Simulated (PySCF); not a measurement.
# The cost of calculations on C6H7BN2

C6H7BN2 (SMILES C#C[BH-](C)[N+]#CCC#N) has 16 atoms, and is taken here as neutral and with spin multiplicity 1. An NMR calculation at the PBE0/pcSseg-1 level (188 basis functions) finished in 23 s in PySCF, on 1 thread of an Arm Neoverse V2. Every run below took under a minute.

Neighbour distances include: C–N 1.15 Å, C–C 1.22 to 1.46 Å, B–N 1.58 Å, B–C 1.57 to 1.62 Å. NMR calculations, run with PySCF 2.14.0 (with in-house routines). Settings: pcSseg-1 (188 functions); density fitting. Each run used 1 thread of an Arm Neoverse V2.

| Method | Mean C shielding (ppm) | Mean H shielding (ppm) | HOMO–LUMO gap (eV) | Wall time | Notes |
| --- | --- | --- | --- | --- | --- |
| B97-2 | 114.8 | 29.60 | 4.86 | 20 s |  |
| PBE0 | 112.8 | 29.43 | 5.64 | 23 s | continuum solvent, cyclohexane |

No cost ratio is given, since the runs differ in settings.

Times are wall-clock times, each measured once on a shared host, where other jobs can slow it. Results belong to these settings; their convergence is not shown here.
